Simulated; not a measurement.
What r²SCAN and CCSD(T) cost for C4H4F2Si

C4H4F2Si (SMILES FC1=C[SiH](F)C=C1) has 11 atoms, and is taken here as neutral and with spin multiplicity 1. A run at the CCSD(T)/def2-SVP level (122 basis functions) needed 24 s, on 2 threads of an Arm Neoverse V1. Every run below took under a minute.

Neighbour distances include: Si–F 1.63 Å, Si–C 1.86 to 1.88 Å, C–F 1.33 Å, C–C 1.35 to 1.49 Å. Single points, computed with an electronic-structure code. Hardware for each run: 2 threads of an Arm Neoverse V1.

Method   Basis                       Energy (hartree)  Correlation energy (hartree)  Wall time  Notes
MP2      def2-TZVPP (284 functions)  −643.03034        −1.22925                      11 s       11 frozen orbitals
CCSD(T)  def2-SVP (122 functions)    −642.31047        −1.04360                      24 s       11 frozen orbitals

No cost ratio is given, since the runs differ in settings.

Another geometry was used too. Neighbour distances include: Si–F 1.61 Å, Si–C 1.88 to 1.89 Å, C–F 1.34 Å, C–C 1.33 to 1.46 Å. Single point, computed with an electronic-structure code. Settings: def2-SVP (122 functions); no search from other starts. r²SCAN-D4 took 2.5 s on 2 threads of an Arm Neoverse V1. Result: energy −643.46712 hartree, HOMO–LUMO gap 3.29 eV.

The CCSD(T)/def2-SVP run was launched with:
    dft run input.yaml --threads 2 --pin off --max-ram 5220MiB --events-out events.jsonl --progress --plain --runs-dir runs

Each time is the wall time of a single run on a shared host, where other jobs can slow it. The times of the program are those of a development build of December 2026. Unless noted, its times include a search for a lower state from other starts. Results belong to these settings; their convergence is not shown here.
